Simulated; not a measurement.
How long does r²SCAN take for C2H11NSSi2?

C2H11NSSi2 (SMILES NCC[SiH2]S[SiH3]) has 17 atoms, and is taken here as neutral and with spin multiplicity 1. A run at the r²SCAN-D4/def2-SVP level (151 basis functions) finished in 2.5 s, on 4 threads of an Arm Neoverse V1.

Neighbour distances include: Si–S 2.14 to 2.16 Å, Si–C 1.89 Å, C–N 1.45 Å, C–C 1.52 Å. Single points, run with an electronic-structure code. Each one ran with 4 threads of an Arm Neoverse V1.

Method     Basis                     Energy (hartree)  Wall time  Notes
r²SCAN-D4  def2-SVP (151 functions)  −1114.23547       2.5 s      no search from other starts
HF         STO-3G (53 functions)     −1099.39212       0.20 s

No cost ratio is given, since the runs differ in settings.

The r²SCAN-D4/def2-SVP run was launched with:
    dft run input.yaml --threads 4 --pin off --max-ram 7830MiB --events-out events.jsonl --progress --plain --runs-dir runs

Times are wall-clock times, each measured once on a shared host, where other jobs can slow it. The times of the program are those of a development build of December 2026. Unless noted, its times include a search for a lower state from other starts. The results hold for the settings shown, and need not be converged.
